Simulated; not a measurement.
# How long does CCSD(T) take for CH7BOSi2?

CH7BOSi2 has 12 atoms, and is taken here as neutral and with spin multiplicity 1. A run at the CCSD(T)/def2-TZVPP level (275 basis functions) needed 98 s, on 4 threads of an AMD EPYC 9R14 (Zen 4). Every run below took under five minutes.

Neighbour distances include: Si–Si 2.57 Å, Si–O 1.63 Å, Si–C 1.85 to 1.93 Å, B–Si 1.88 to 2.02 Å. Single points, computed with an electronic-structure code. Each run used 4 threads of an AMD EPYC 9R14 (Zen 4).

| Method | Basis | Energy (hartree) | Correlation energy (hartree) | HOMO–LUMO gap (eV) | Dipole (D) | Wall time | Notes |
| --- | --- | --- | --- | --- | --- | --- | --- |
| BLYP-D4 | def2-TZVPP (275 functions) | −721.42109 | – | 4.36 | – | 1.8 s |  |
| revPBE-D4 | def2-TZVPP (275 functions) | −721.33150 | – | 4.42 | – | 1.6 s |  |
| B97M-V | def2-TZVPP (275 functions) | −721.31636 | – | 4.86 | – | 6.0 s |  |
| r²SCAN-D4 | def2-TZVPP (275 functions) | −721.33912 | – | 4.82 | 3.50 | 3.3 s | also forces |
| BHLYP-D4 | def2-TZVPP (275 functions) | −721.39590 | – | 8.06 | – | 2.5 s |  |
| HSE06-D4 | def2-TZVPP (275 functions) | −721.04517 | – | 5.50 | – | 2.7 s |  |
| PBE0-D4 | def2-TZVPP (275 functions) | −721.06696 | – | 6.27 | – | 2.5 s |  |
| PBE-QIDH | def2-TZVPP (275 functions) | −720.86600 | – | – | – | 4.6 s | 13 frozen orbitals |
| MP2 | def2-QZVPP (521 functions) | −720.27934 | −0.82796 | – | – | 16 s | 13 frozen orbitals |
| RPA@PBE | def2-TZVPP (275 functions) | −720.67823 | −1.31393 | – | – | 3.9 s | 13 frozen orbitals |
| CCSD(T) | def2-TZVPP (275 functions) | −720.28228 | −0.85523 | – | – | 98 s | 13 frozen orbitals |

At the same numerical settings on the same kind of machine, PBE-QIDH/def2-TZVPP took about 2.5 times as long as BLYP-D4/def2-TZVPP, RPA@PBE/def2-TZVPP about 2.2 times and CCSD(T)/def2-TZVPP about 54 times. No ratio to BLYP-D4/def2-TZVPP is drawn for r²SCAN-D4/def2-TZVPP or MP2/def2-QZVPP, since the runs differ in settings.

The CCSD(T)/def2-TZVPP run was launched with `dft run in.yaml --threads 4 --pin off --events-out ev --progress --plain --max-ram 10444MiB`.

Each time is the wall time of a single run on a host shared with other jobs, which makes it rough. The times of the program are those of a development build of December 2026. Unless noted, its times include a search for a lower state from other starts. Results belong to these settings; their convergence is not shown here.
